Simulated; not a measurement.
What PBE and PBE0 cost for C5H8ClNO2Ru

C5H8ClNO2Ru has 18 atoms, and is taken here as neutral and with spin multiplicity 1. A geometry optimisation at the PBE0/def2-tzvp level (373 basis functions) took 7.5 min, on 4 threads of an Arm Neoverse N1.

Neighbour distances at the start include: Ru–Cl 2.46 Å, Ru–N 2.21 Å, Ru–C 1.84 to 2.30 Å, C–O 1.16 Å. Geometry optimisation, computed with an electronic-structure code. Settings: def2-tzvp (373 functions); core potential. PBE0 took 7.5 min on 4 threads of an Arm Neoverse N1. Result: energy −955.35149 hartree, dipole 4.62 D.

Neighbour distances at the start include: Ru–Cl 2.43 Å, Ru–N 2.17 Å, Ru–C 1.92 to 2.24 Å, C–O 1.13 Å. Geometry optimisation, computed with an electronic-structure code. Settings: def2-tzvp (373 functions); core potential. PBE took 3.7 min on 4 threads of an Intel Xeon Platinum 8259CL (Cascade Lake). Result: energy −955.34580 hartree, dipole 8.76 D.

The PBE0 run was launched with:
    dft run input.yaml --threads 4 --pin off --max-ram 6144MiB --backend cpu --events-out ev --progress --plain --runs-dir out

Times are wall-clock times, each measured once on a host shared with other jobs, which makes it rough. The program was a development build of December 2026, and later builds may differ in speed. Unless noted, its times include a search for a lower state from other starts. The results hold for the settings shown, and need not be converged.
